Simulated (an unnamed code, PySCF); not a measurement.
What CCSD(T) cost for CH10OSi3

CH10OSi3 (SMILES C[SiH2][SiH2]O[SiH3]) has 15 atoms, and is taken here as neutral and with spin multiplicity 1. A run at the CCSD(T)/def2-SVP level (132 basis functions) took 11 s in the unnamed code, on 4 threads of an Arm Neoverse V1.

Neighbour distances include: Si–Si 2.31 Å, Si–O 1.61 to 1.63 Å, Si–C 1.90 Å, Si–H 1.46 to 1.48 Å. NMR calculations with field gradients, computed with PySCF 2.14.0 (with in-house routines). Settings: density fitting. Each one ran with 1 thread of an Intel Xeon Platinum 8488C (Sapphire Rapids).

Method     Basis                     Mean C shielding (ppm)  Mean H shielding (ppm)  HOMO–LUMO gap (eV)  Notes
HCTH407    IGLO-II (209 functions)   196.7                   28.42                   5.34
BHandHLYP  6-31G (77 functions)      212.3                   30.02                   9.37                continuum solvent, methanol
PBE0       pcSseg-1 (156 functions)  198.7                   28.27                   7.26

No ratio to HCTH407/IGLO-II is drawn for BHandHLYP/6-31G or PBE0/pcSseg-1, since the runs differ in settings.

Another geometry was used too. Neighbour distances include: Si–Si 2.35 Å, Si–O 1.66 to 1.67 Å, Si–C 1.89 Å, Si–H 1.49 to 1.50 Å. Single points, computed with the unnamed code. Each run used 4 threads of an Arm Neoverse V1.

Method   Basis                       Energy (hartree)  Correlation energy (hartree)  Wall time  Notes
MP2      def2-TZVPP (328 functions)  −986.31951        −0.79155                      6.6 s      17 frozen orbitals
CCSD(T)  def2-SVP (132 functions)    −985.79554        −0.72480                      11 s       17 frozen orbitals

No cost ratio is given, since the runs differ in settings.

Another geometry was used too. Neighbour distances include: Si–Si 2.31 Å, Si–O 1.61 to 1.63 Å, Si–C 1.91 Å, Si–H 1.46 to 1.47 Å. Single point, run with the unnamed code. Settings: def2-SVP (132 functions); no search from other starts. r²SCAN-D4 took 1.7 s on 4 threads of an Arm Neoverse V1. Result: energy −987.37662 hartree.

The CCSD(T)/def2-SVP run was launched with:
    dft run input.yaml --threads 4 --pin off --max-ram 7830MiB --events-out events.jsonl --progress --plain --runs-dir runs

Each time is the wall time of a single run on a host shared with other jobs, which makes it rough. The times of the unnamed code are those of a development build of December 2026. Unless noted, its times include a search for a lower state from other starts. Results belong to these settings; their convergence is not shown here.
